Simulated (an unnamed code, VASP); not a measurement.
# CdTeO3: PBEsol and r²SCAN

The system is a crystal of composition CdTeO3. A relaxation of cell and atoms at the r²SCAN+rVV10 level (10 atoms, 6×6×6 k mesh) took 2.0 h in VASP, with 1 MPI rank on an Intel Xeon (Emerald Rapids).

Starting cell: 10 atoms, space group I4/mcm, edges of 5.803 Å, angles of 120°, 120° and 90°, 13.82 Å³ per atom. Relaxation of cell and atoms, computed with VASP 6.6.1. Settings: plane waves to 660 eV with PAW (Cd, O, Te); a 6×6×6 k mesh; no spin polarisation. r²SCAN+rVV10 took 2.0 h with 1 MPI rank on an Intel Xeon (Emerald Rapids). Result: relaxed volume 13.75 Å³/atom, no gap.

The time of r²SCAN+rVV10 includes a first relaxation with PBE, which took 23 min.

Starting cell: 10 atoms, space group I4/mcm, edges of 6.169 Å, angles of 120.2°, 120.2° and 89.7°, 16.56 Å³ per atom. Relaxation of cell and atoms, run with the unnamed code. Settings: plane waves to 420 eV with PAW; a 6×6×6 k mesh; no spin polarisation; PBEsol. Result: relaxed volume 13.82 Å³/atom, no gap.

Each step of the r²SCAN+rVV10 run was launched with `mpirun -np 1 vasp_std > vasp.out`.

Each time is the wall time of a single run on a host shared with other jobs, which makes it rough. The unnamed code was a development build of December 2026. The results hold for the settings shown, and need not be converged.
